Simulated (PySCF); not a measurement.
C6H8OS: results and run times by method

C6H8OS (SMILES CS(=O)C1=CC=CC1) has 16 atoms, and is taken here as neutral and with spin multiplicity 1. A run at the PBE0/def2-SVP level (156 basis functions) needed 8.6 s in PySCF, on 1 thread of an AMD EPYC 9R14 (Zen 4). Every run below took under a minute.

Neighbour distances: S–O 1.46 Å, C–S 1.80 to 1.86 Å, C–C 1.34 to 1.49 Å, C–H 1.07 to 1.09 Å. NMR calculation with field gradients, computed with PySCF 2.14.0 (with in-house routines). Settings: pcSseg-1 (183 functions); density fitting; continuum solvent, water. WP04 took 23 s on 1 thread of an AMD EPYC 9R14 (Zen 4). Result: mean C shielding 59.8 ppm, mean H shielding 27.61 ppm, HOMO–LUMO gap 4.43 eV.

The geometry is the same as above. Single point, run with PySCF 2.14.0 (with in-house routines). Settings: def2-SVP (156 functions); density fitting; continuum solvent, water. PBE0 took 8.6 s on 1 thread of an AMD EPYC 9R14 (Zen 4). Result: energy −705.93578 hartree, HOMO–LUMO gap 5.37 eV, dipole 4.31 D.

Times are wall-clock times, each measured once on a shared host, where other jobs can slow it. The results hold for the settings shown, and need not be converged.
